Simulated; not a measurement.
# Timings for GeSi9H16: PBE and PBE0

GeSi9H16 has 26 atoms, and is taken here with a charge of −1 and with spin multiplicity 2. A run at the PBE0-D4/def2-SVP level (274 basis functions) finished in 51 s, on 4 threads of an Arm Neoverse V1. Every run below took under a minute.

Neighbour distances: Ge–Si 2.39 Å, Si–Si 2.35 Å, Ge–H 1.54 Å, Si–H 1.50 Å. Single points, run with an electronic-structure code. Settings: def2-SVP (274 functions); unrestricted; no search from other starts. Hardware for each run: 4 threads of an Arm Neoverse V1.
- PBE-D4 (started from an earlier run): 26 s; energy −4689.43931 hartree
- PBE0-D4: 51 s; energy −4689.76552 hartree

No ratio is drawn from the two times, since the runs differ in settings. The highest filled level lies above zero in at least one run, where the extra charge is then held only by the finite basis.

The PBE0-D4 run was launched with `dft run in.yaml --threads 4 --pin off --events-out ev --progress --plain --max-ram 6963MiB`.

Each time is the wall time of a single run on a host shared with other jobs, which makes it rough. The program was a development build of December 2026, and later builds may differ in speed. The results hold for the settings shown, and need not be converged.
